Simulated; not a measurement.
How long does CCSD(T) take for CuSnSi2H2?

CuSnSi2H2 has 6 atoms, and is taken here with a charge of −1 and with spin multiplicity 1. A run at the CCSD(T)/def2-SVPD level (130 basis functions) took 26 s, on 2 threads of an Intel Xeon 6975P-C (Granite Rapids).

Neighbour distances include: Sn–Si 2.55 to 2.72 Å, Cu–Si 2.29 Å, Si–Si 2.27 Å, Sn–H 2.04 Å. Single points, computed with an electronic-structure code. Settings: core potential. Each run used 2 threads of an Intel Xeon 6975P-C (Granite Rapids).

Method   Basis                        Energy (hartree)  Correlation energy (hartree)  HOMO–LUMO gap (eV)  Wall time  Notes
PBE0     def2-TZVPD (208 functions)   −2434.60560       –                             3.12                7.8 s      also forces
MP2      def2-TZVPPD (253 functions)  −2432.78831       −1.47549                      –                   11 s       19 frozen orbitals
CCSD(T)  def2-SVPD (130 functions)    −2431.65691       −0.77365                      –                   26 s       19 frozen orbitals

No ratio to PBE0/def2-TZVPD is drawn for MP2/def2-TZVPPD or CCSD(T)/def2-SVPD, since the runs differ in settings.

The CCSD(T)/def2-SVPD run was launched with:
    dft run input.yaml --threads 2 --pin off --max-ram 4350MiB --events-out events.jsonl --progress --plain --runs-dir runs

Times are wall-clock times, each measured once on a host shared with other jobs, which makes it rough. The times of the program are those of a development build of December 2026. Unless noted, its times include a search for a lower state from other starts. The results hold for the settings shown, and need not be converged.
